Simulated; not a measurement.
# The cost of calculations on Cu2S3

Cu2S3 has 5 atoms, and is taken here as neutral and with spin multiplicity 1. A run at the CCSD(T)/def2-TZVP level (201 basis functions) finished in 30 s, on 4 threads of an Arm Neoverse V2, building on an earlier run.

Neighbour distances: Cu–Cu 2.51 Å, Cu–S 2.32 to 2.75 Å, S–S 2.17 Å. Single points, computed with an electronic-structure code. Settings: no search from other starts. Each run used 4 threads of an Arm Neoverse V2.

| Method | Basis | Energy (hartree) | Correlation energy (hartree) | HOMO–LUMO gap (eV) | Dipole (D) | Wall time | Notes |
| --- | --- | --- | --- | --- | --- | --- | --- |
| LDA | def2-TZVP (201 functions) | −4466.16816 | – | 1.50 | – | 1.6 s | started from an earlier run |
| PBE-D4 | def2-TZVP (201 functions) | −4474.78118 | – | 1.55 | 2.25 | 3.4 s | started from an earlier run; also forces |
| r²SCAN-D4 | def2-TZVP (201 functions) | −4475.65067 | – | 1.87 | – | 11 s | started from an earlier run |
| HF | STO-3G (63 functions) | −4420.20791 | – | 6.43 | – | 1.2 s |  |
| PBE0-D4 | def2-TZVP (201 functions) | −4474.85593 | – | 3.54 | – | 6.5 s | started from an earlier run |
| r²SCAN0-D4 | def2-TZVP (201 functions) | −4475.52496 | – | 3.77 | – | 11 s | started from an earlier run |
| B2PLYP | def2-TZVP (201 functions) | −4474.76102 | – | – | – | 8.5 s | 33 frozen orbitals; started from an earlier run |
| RPA@PBE | def2-TZVP (201 functions) | −4472.31093 | −1.90872 | – | – | 6.0 s | 33 frozen orbitals; started from an earlier run |
| CCSD(T) | def2-TZVP (201 functions) | −4471.91648 | −1.35899 | – | – | 30 s | 33 frozen orbitals; started from an earlier run |

No ratio to PBE-D4/def2-TZVP is drawn for the higher levels, since the runs differ in settings.

The CCSD(T)/def2-TZVP run was launched with `dft run in.yaml --threads 4 --pin off --events-out ev --progress --plain --max-ram 4787MiB`.

Times are wall-clock times, each measured once on a host shared with other jobs, which makes it rough. The times of the program are those of a development build of December 2026. Results belong to these settings; their convergence is not shown here.
